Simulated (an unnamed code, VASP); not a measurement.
# Cs3BiCl6: PBEsol and r²SCAN

The system is a crystal of composition Cs3BiCl6. A relaxation of cell and atoms at the r²SCAN+rVV10 level (10 atoms, 4×4×4 k mesh) finished in 37 s in the unnamed code, on 4 threads of an AMD EPYC 7R43 (Zen 3).

Starting cell: 10 atoms, space group Fm-3m, edges of 8.309 Å, angles of 60°, 40.57 Å³ per atom. Relaxation of cell and atoms, run with the unnamed code. Further output: fields on a grid. Settings: plane waves to 500 eV with PAW; a 4×4×4 k mesh; no spin polarisation. r²SCAN+rVV10 took 37 s on 4 threads of an AMD EPYC 7R43 (Zen 3). Result: relaxed volume 40.55 Å³/atom, gap 4.37 eV.

Starting cell: 10 atoms, space group Fm-3m, edges of 8.483 Å, angles of 60°, 43.16 Å³ per atom. Relaxation of cell and atoms, run with VASP 6.6.1. Settings: plane waves to 500 eV with PAW (Bi_d, Cl, Cs_sv); a 4×4×4 k mesh; no spin polarisation. PBEsol result: relaxed volume 40.53 Å³/atom, gap 3.86 eV.

The r²SCAN+rVV10 run was launched with `dft run input.yaml --threads 4 --pin off --max-ram 4608MiB --backend cpu --events-out ev --progress --plain --runs-dir out`.

Times are wall-clock times, each measured once on a shared host, where other jobs can slow it. The times of the unnamed code are those of a development build of December 2026. Gaps are read on the k mesh, which can miss the band edges. The results hold for the settings shown, and need not be converged.
